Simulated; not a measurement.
# Timings for Ba2YAg5S6: PBE, HSE06 and more

The system is a crystal of composition Ba2YAg5S6. A run at the HSE06 level (14 atoms, 4×4×2 k mesh) took 3.1 min, on one NVIDIA H100 GPU and 2 threads of an AMD EPYC 7R13 (Zen 3).

Cell: 14 atoms, space group C2/m, edges of 7.281, 7.281 and 11.219 Å, angles of 94.9°, 94.9° and 33.4°, 23.28 Å³ per atom. Single points with forces, stress and bands on a path, computed with an electronic-structure code. Settings: no spin polarisation. Each run used one NVIDIA H100 GPU and 2 threads of an AMD EPYC 7R13 (Zen 3).

| Method | Basis | k mesh | Gap (eV) | Pressure (GPa) | Largest force (eV/Å) | Wall time |
| --- | --- | --- | --- | --- | --- | --- |
| PBE | PAW, 420 eV | 6×6×2 | 1.32 | 0.7 | 0.112 | 30 s |
| r²SCAN | PAW, 500 eV | 6×6×2 | 1.63 | 0.0 | 0.001 | 9.9 s |
| HSE06 | PAW, 420 eV | 4×4×2 | 2.25 | 0.2 | 0.104 | 3.1 min |
| PBE0 | PAW, 420 eV | 4×4×2 | 2.94 | 0.2 | 0.103 | 3.0 min |

No ratio to PBE is drawn for r²SCAN, HSE06 or PBE0, since the runs differ in settings.

Starting cell: 14 atoms, space group C2/m, edges of 7.330, 7.330 and 11.248 Å, angles of 95.3°, 95.3° and 33.3°, 23.58 Å³ per atom. Relaxation of cell and atoms, computed with an electronic-structure code. Settings: plane waves to 500 eV with PAW; a 6×6×2 k mesh; no spin polarisation. r²SCAN took 71 s on one NVIDIA H100 GPU and 2 threads of an AMD EPYC 7R13 (Zen 3). Result: relaxed volume 23.28 Å³/atom, gap 1.63 eV.

Times are wall-clock times, each measured once on a shared host, where other jobs can slow it. Other jobs may have used the GPU too. The times of the program are those of a development build of December 2026. Gaps are read on the k mesh, which can miss the band edges. Results belong to these settings; their convergence is not shown here.
